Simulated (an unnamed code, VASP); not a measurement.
# What r²SCAN cost for MoIn2As4

The system is a crystal of composition MoIn2As4. A relaxation of cell and atoms at the r²SCAN+rVV10 level (7 atoms, 6×6×6 k mesh) needed 2.1 min in the unnamed code, on 4 threads of an Arm Neoverse V1.

Starting cell: 7 atoms, space group I-42m, edges of 6.847 Å, angles of 130.7°, 130.7° and 72.3°, 25.77 Å³ per atom. Relaxation of cell and atoms, run with the unnamed code. Settings: plane waves to 500 eV with PAW; a 6×6×6 k mesh; no spin polarisation. r²SCAN+rVV10 took 2.1 min on 4 threads of an Arm Neoverse V1. Result: relaxed volume 27.03 Å³/atom, no gap.

The cell is the same as at the start above. Single point with forces and stress, computed with VASP 6.6.1. Settings: plane waves to 500 eV with PAW (As, In_d, Mo_sv); a 6×6×6 k mesh; no spin polarisation; PBEsol. Result: no gap, pressure 0.2 GPa, largest force 0.030 eV/Å.

The r²SCAN+rVV10 run was launched with `dft run input.yaml --threads 4 --pin off --max-ram 4608MiB --backend cpu --events-out ev --progress --plain --runs-dir out`.

Each time is the wall time of a single run on a host shared with other jobs, which makes it rough. The unnamed code was a development build of December 2026, and later builds may differ in speed. The results hold for the settings shown, and need not be converged.
